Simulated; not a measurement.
# B2H3F3: results and run times by method

B2H3F3 has 8 atoms, and is taken here as neutral and with spin multiplicity 1. A run at the CCSD(T)/def2-TZVPP level (197 basis functions) needed 59 s, on 4 threads of an Arm Neoverse V1, building on an earlier run. Every run below took under a minute.

Neighbour distances: B–F 1.33 to 1.34 Å, B–B 1.81 Å, B–H 1.20 to 1.38 Å. Single points, computed with an electronic-structure code. Settings: no search from other starts. Each one ran with 4 threads of an Arm Neoverse V1.

| Method | Basis | Energy (hartree) | Correlation energy (hartree) | HOMO–LUMO gap (eV) | Dipole (D) | Wall time | Notes |
| --- | --- | --- | --- | --- | --- | --- | --- |
| BLYP-D4 | def2-TZVP (173 functions) | −351.28948 | – | 7.78 | – | 1.0 s | started from an earlier run |
| PBE-D4 | def2-TZVP (173 functions) | −350.96681 | – | 7.69 | – | 1.0 s | started from an earlier run |
| B97M-V | def2-TZVP (173 functions) | −351.24853 | – | 8.56 | – | 4.2 s | started from an earlier run |
| r²SCAN-D4 | def2-TZVP (173 functions) | −351.18107 | – | 8.50 | 0.93 | 2.4 s | started from an earlier run; also forces |
| HF | 6-31G (51 functions) | −349.43322 | – | 18.36 | – | 0.15 s |  |
| B3LYP-D4 | def2-TZVP (173 functions) | −351.35234 | – | 9.94 | – | 1.2 s | started from an earlier run |
| HSE06-D4 | def2-TZVP (173 functions) | −350.96334 | – | 9.60 | – | 1.3 s | started from an earlier run |
| PBE0-D4 | def2-TZVP (173 functions) | −350.97919 | – | 10.40 | – | 1.2 s | started from an earlier run |
| B2PLYP | def2-TZVP (173 functions) | −351.12243 | – | – | – | 2.3 s | 5 frozen orbitals; started from an earlier run |
| MP2 | def2-TZVP (173 functions) | −350.69462 | −0.96996 | – | – | 1.1 s | 5 frozen orbitals; started from an earlier run |
| RPA@PBE | def2-TZVP (173 functions) | −351.16281 | −1.50008 | – | – | 2.2 s | 5 frozen orbitals; started from an earlier run |
| CCSD(T) | def2-TZVPP (197 functions) | −350.75201 | −1.02663 | – | – | 59 s | 5 frozen orbitals; started from an earlier run |

No ratio to PBE-D4/def2-TZVP is drawn for the higher levels, because of different settings or a start from an earlier run.

The CCSD(T)/def2-TZVPP run was launched with `dft run in.yaml --threads 4 --pin off --events-out ev --progress --plain --max-ram 3916MiB`.

Each time is the wall time of a single run on a host shared with other jobs, which makes it rough. The times of the program are those of a development build of December 2026. The results hold for the settings shown, and need not be converged.
